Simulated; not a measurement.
# SrY3 at 2 levels of theory: results, times and hardware

The system is a crystal of composition SrY3. A relaxation of cell and atoms at the r²SCAN level (4 atoms, 4×4×4 k mesh) took 32 s, on 1 thread of an Arm Neoverse V1. Every run below took under a minute.

Starting cell: 4 atoms, space group Pm-3m, edges of 4.794 Å, angles of 90°, 27.54 Å³ per atom. Relaxations of cell and atoms, run with an electronic-structure code. Settings: a 4×4×4 k mesh; no spin polarisation. Hardware for each run: 1 thread of an Arm Neoverse V1.
- PBE (plane waves to 420 eV with PAW): 11 s; relaxed volume 35.94 Å³/atom, no gap
- r²SCAN (plane waves to 500 eV with PAW): 32 s; relaxed volume 36.85 Å³/atom, no gap

No cost ratio is given, since the runs differ in settings.

The r²SCAN run was launched with `dft run input.yaml --threads 1 --pin off --max-ram 2560MiB --backend cpu --events-out ev --progress --plain --runs-dir out`.

Each time is the wall time of a single run on a shared host, where other jobs can slow it. The program was a development build of December 2026, and later builds may differ in speed. The results hold for the settings shown, and need not be converged.
